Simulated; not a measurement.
# The cost of calculations on ZnNH2OF

ZnNH2OF has 6 atoms, and is taken here as neutral and with spin multiplicity 1. A run at the r²SCAN-D4/def2-SVP level (83 basis functions) needed 2.6 s, on 1 thread of an Arm Neoverse V1. Every run below took under ten seconds.

Neighbour distances: Zn–N 1.87 Å, N–O 1.38 Å, F–H 0.97 Å, O–H 0.98 Å. No bond of normal length joins HF and ZnNHO, which come within 1.59 Å. Single points, run with an electronic-structure code. Each run used 1 thread of an Arm Neoverse V1.
- r²SCAN-D4 (def2-SVP, 83 functions; no search from other starts): 2.6 s; energy −2009.70272 hartree
- HF (STO-3G, 35 functions): 1.7 s; energy −1983.94063 hartree

No cost ratio is given, since the runs differ in settings.

The r²SCAN-D4/def2-SVP run was launched with `dft run input.yaml --threads 1 --pin off --max-ram 2610MiB --events-out events.jsonl --progress --plain --runs-dir runs`.

Times are wall-clock times, each measured once on a host shared with other jobs, which makes it rough. The program was a development build of December 2026, and later builds may differ in speed. Unless noted, its times include a search for a lower state from other starts. The results hold for the settings shown, and need not be converged.
